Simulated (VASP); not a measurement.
# The cost of calculations on InAs

The system is a crystal of composition InAs. A run at the HSE06 level (4 atoms, 6×4×6 k mesh) needed 47 min in VASP, on one NVIDIA H100 GPU and 1 MPI rank on an AMD EPYC 7R13 (Zen 3).

Cell: 4 atoms, space group Imm2, edges of 4.003, 5.661 and 4.712 Å, angles of 90°, 26.70 Å³ per atom. Single point with forces, stress and fields on a grid, computed with VASP 6.6.1. Settings: plane waves to 400 eV with PAW (As, In_d); a 6×4×6 k mesh; no spin polarisation. HSE06 took 47 min on one NVIDIA H100 GPU and 1 MPI rank on an AMD EPYC 7R13 (Zen 3). Result: gap 0.10 eV, pressure 3.4 GPa, largest force 0.110 eV/Å.

The time of HSE06 includes a first step with PBE, which took 36 s. A busy host probably lengthened the run of HSE06.

Another cell: 4 atoms, edges of 4.259, 6.022 and 4.274 Å, angles of 90°, 27.40 Å³ per atom. Single point with forces, stress and bands on a path, computed with VASP 6.6.1. Settings: plane waves to 520 eV with PAW (As, In_d); a 7×5×7 k mesh; no spin polarisation. LDA took 3.7 min with 1 MPI rank on an AMD EPYC 7R13 (Zen 3). Result: no gap, pressure 0.1 GPa.

Each step of the HSE06 run was launched with `mpirun -np 1 vasp_std > vasp.out`.

Each time is the wall time of a single run on a shared host, where other jobs can slow it. Other jobs may have used the GPU too. Gaps are read on the k mesh, which can miss the band edges. The results hold for the settings shown, and need not be converged.
